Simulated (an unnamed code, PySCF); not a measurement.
# What PBE and CCSD(T) cost for C2H7Bi

C2H7Bi has 10 atoms, and is taken here as neutral and with spin multiplicity 1. A run at the CCSD(T)/def2-TZVPP level (210 basis functions) needed 75 s in the unnamed code, on 4 threads of an Arm Neoverse V1, building on an earlier run.

Neighbour distances: C–Bi 2.28 Å, Bi–H 1.80 Å, C–H 1.10 Å. Single points, computed with the unnamed code. Settings: no search from other starts; core potential; started from an earlier run. Each one ran with 4 threads of an Arm Neoverse V1.

| Method | Basis | Energy (hartree) | Correlation energy (hartree) | HOMO–LUMO gap (eV) | Dipole (D) | Wall time | Notes |
| --- | --- | --- | --- | --- | --- | --- | --- |
| BLYP-D4 | def2-TZVP (154 functions) | −295.00105 | – | 4.97 | – | 1.1 s |  |
| PBE-D4 | def2-TZVP (154 functions) | −294.98289 | – | 5.05 | – | 1.1 s |  |
| r²SCAN-D4 | def2-TZVP (154 functions) | −295.11705 | – | 5.59 | 0.71 | 2.4 s | also forces |
| HF | def2-TZVP (154 functions) | −293.36464 | – | 11.37 | – | 0.60 s |  |
| HSE06-D4 | def2-TZVP (154 functions) | −294.96463 | – | 6.00 | – | 1.4 s |  |
| PBE0-D4 | def2-TZVP (154 functions) | −294.97143 | – | 6.75 | – | 1.2 s |  |
| ωB97M-V | def2-TZVP (154 functions) | −294.93328 | – | 10.26 | – | 4.6 s |  |
| MP2 | def2-TZVP (154 functions) | −294.15997 | −0.79531 | – | – | 1.1 s | 6 frozen orbitals |
| RPA@PBE | def2-TZVP (154 functions) | −294.50762 | −1.18172 | – | – | 2.5 s | 6 frozen orbitals |
| CCSD(T) | def2-TZVPP (210 functions) | −294.21542 | −0.84850 | – | – | 75 s | 6 frozen orbitals |

No ratio to PBE-D4/def2-TZVP is drawn for the higher levels, because of different settings or a start from an earlier run.

Another geometry was used too. Neighbour distances: C–Bi 2.27 Å, Bi–H 1.78 Å, C–H 1.08 Å. Single points, run with PySCF 2.14.0. Settings: def2-SVP (89 functions); core potential. Hardware for each run: 1 thread of an Intel Xeon at 2.7 GHz.

| Method | Energy (hartree) | Correlation energy (hartree) | HOMO–LUMO gap (eV) | Dipole (D) | Notes |
| --- | --- | --- | --- | --- | --- |
| PBE | −294.86874 | – | 5.30 | 0.59 | also forces |
| HF | −293.26571 | – | 12.10 | 0.67 | also forces |
| PBE0 | −294.86449 | – | 7.06 | 0.59 | also forces |
| B2PLYP | −294.53161 | – | – | – | 6 frozen orbitals |
| MP2 | −293.69085 | −0.42514 | – | – | 6 frozen orbitals; also forces |

The CCSD(T)/def2-TZVPP run was launched with `dft run in.yaml --threads 4 --pin off --events-out ev --progress --plain --max-ram 3916MiB`.

Each time is the wall time of a single run on a shared host, where other jobs can slow it. The unnamed code was a development build of December 2026, and later builds may differ in speed. The results hold for the settings shown, and need not be converged.
